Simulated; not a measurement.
# How long does CCSD(T) take for C6H4O3?

C6H4O3 (SMILES O=CC1=CC(=O)CC1=O) has 13 atoms, and is taken here as neutral and with spin multiplicity 1. A run at the CCSD(T)/def2-SVP level (146 basis functions) took 78 s, on 2 threads of an Intel Xeon at 2.7 GHz. Every run below took under five minutes.

Neighbour distances: C–O 1.21 Å, C–C 1.35 to 1.53 Å, C–H 1.09 to 1.11 Å. Single points, run with an electronic-structure code. Hardware for each run: 2 threads of an Intel Xeon at 2.7 GHz.

| Method | Basis | Energy (hartree) | Correlation energy (hartree) | Wall time | Notes |
| --- | --- | --- | --- | --- | --- |
| MP2 | def2-TZVPP (335 functions) | −455.87587 | −1.59836 | 21 s | 9 frozen orbitals |
| CCSD(T) | def2-SVP (146 functions) | −455.13364 | −1.38548 | 78 s | 9 frozen orbitals |

No cost ratio is given, since the runs differ in settings.

Another geometry was used too. Neighbour distances: C–O 1.20 Å, C–C 1.34 to 1.52 Å, C–H 1.08 to 1.10 Å. Single point, run with an electronic-structure code. Settings: def2-SVP (146 functions); no search from other starts. r²SCAN-D4 took 3.0 s on 2 threads of an Intel Xeon at 2.7 GHz. Result: energy −456.09922 hartree, HOMO–LUMO gap 1.78 eV.

The CCSD(T)/def2-SVP run was launched with `dft run input.yaml --threads 2 --pin off --max-ram 5220MiB --events-out events.jsonl --progress --plain --runs-dir runs`.

Each time is the wall time of a single run on a host shared with other jobs, which makes it rough. The program was a development build of December 2026, and later builds may differ in speed. Unless noted, its times include a search for a lower state from other starts. The results hold for the settings shown, and need not be converged.
